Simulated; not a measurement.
# Timings for C6H5ClOS: HF and r²SCAN

C6H5ClOS (SMILES CC(=O)c1ccc(Cl)s1) has 14 atoms, and is taken here as neutral and with spin multiplicity 1. A run at the r²SCAN-D4/def2-SVP level (159 basis functions) needed 3.6 s, on 4 threads of an Arm Neoverse V1.

Neighbour distances include: C–Cl 1.71 Å, C–S 1.73 to 1.74 Å, C–O 1.21 Å, C–C 1.37 to 1.51 Å. Single points, run with an electronic-structure code. Each run used 4 threads of an Arm Neoverse V1.
- r²SCAN-D4 (def2-SVP, 159 functions; no search from other starts): 3.6 s; energy −1164.53744 hartree
- HF (STO-3G, 58 functions): 0.39 s; energy −1148.90302 hartree

No cost ratio is given, since the runs differ in settings.

The r²SCAN-D4/def2-SVP run was launched with `dft run input.yaml --threads 4 --pin off --max-ram 7830MiB --events-out events.jsonl --progress --plain --runs-dir runs`.

Each time is the wall time of a single run on a shared host, where other jobs can slow it. The times of the program are those of a development build of December 2026. Unless noted, its times include a search for a lower state from other starts. Results belong to these settings; their convergence is not shown here.
